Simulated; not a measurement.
# Ga2BHO: results and run times by method

Ga2BHO has 5 atoms, and is taken here as neutral and with spin multiplicity 1. A run at the r²SCAN-D4/def2-SVP level (97 basis functions) needed 1.3 s, on 2 threads of an Intel Xeon Platinum 8488C (Sapphire Rapids). Every run below took under ten seconds.

Neighbour distances include: Ga–Ga 3.01 Å, Ga–O 2.16 Å, Ga–B 2.29 Å, B–O 1.23 Å. Single points, run with an electronic-structure code. Each one ran with 2 threads of an Intel Xeon Platinum 8488C (Sapphire Rapids).

| Method | Basis | Energy (hartree) | HOMO–LUMO gap (eV) | Wall time | Notes |
| --- | --- | --- | --- | --- | --- |
| r²SCAN-D4 | def2-SVP (97 functions) | −3949.73177 | 2.13 | 1.3 s | no search from other starts |
| HF | STO-3G (47 functions) | −3900.39748 | – | 2.1 s |  |

No ratio is drawn from the two times, since the runs differ in settings.

The r²SCAN-D4/def2-SVP run was launched with `dft run input.yaml --threads 2 --pin off --max-ram 4350MiB --events-out events.jsonl --progress --plain --runs-dir runs`.

Times are wall-clock times, each measured once on a shared host, where other jobs can slow it. The program was a development build of December 2026, and later builds may differ in speed. Unless noted, its times include a search for a lower state from other starts. Results belong to these settings; their convergence is not shown here.
